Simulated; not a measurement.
# Si2NH6 at 6 levels of theory: results, times and hardware

Si2NH6 has 9 atoms, and is taken here with a charge of −1 and with spin multiplicity 1. A run at the CCSD(T)/def2-TZVPPD level (235 basis functions) needed 56 s, on 2 threads of an Intel Xeon Platinum 8488C (Sapphire Rapids). Every run below took under a minute.

Neighbour distances: Si–Si 2.34 Å, Si–N 1.77 Å, Si–H 1.51 to 1.54 Å, N–H 1.01 Å. Single points, run with an electronic-structure code. Settings: def2-TZVPPD (235 functions). Each one ran with 2 threads of an Intel Xeon Platinum 8488C (Sapphire Rapids).

| Method | Energy (hartree) | Correlation energy (hartree) | HOMO–LUMO gap (eV) | Wall time | Notes |
| --- | --- | --- | --- | --- | --- |
| PBE-D4 | −637.05500 | – | – | 1.9 s |  |
| r²SCAN-D4 | −637.33480 | – | – | 3.4 s |  |
| B3LYP-D4 | −637.48407 | – | – | 2.9 s |  |
| PBE0-D4 | −637.11486 | – | 4.28 | 3.1 s |  |
| ωB97M-V | −637.34082 | – | – | 8.5 s |  |
| CCSD(T) | −636.41696 | −0.56297 | – | 56 s | 11 frozen orbitals |

With matching settings and hardware, r²SCAN-D4 took about 1.8 times as long as PBE-D4, ωB97M-V about 4.5 times and CCSD(T) about 29 times.

The CCSD(T) run was launched with `dft run in.yaml --threads 2 --pin off --events-out ev --progress --plain --max-ram 4352MiB`.

Each time is the wall time of a single run on a shared host, where other jobs can slow it. The times of the program are those of a development build of December 2026. Unless noted, its times include a search for a lower state from other starts. The results hold for the settings shown, and need not be converged.
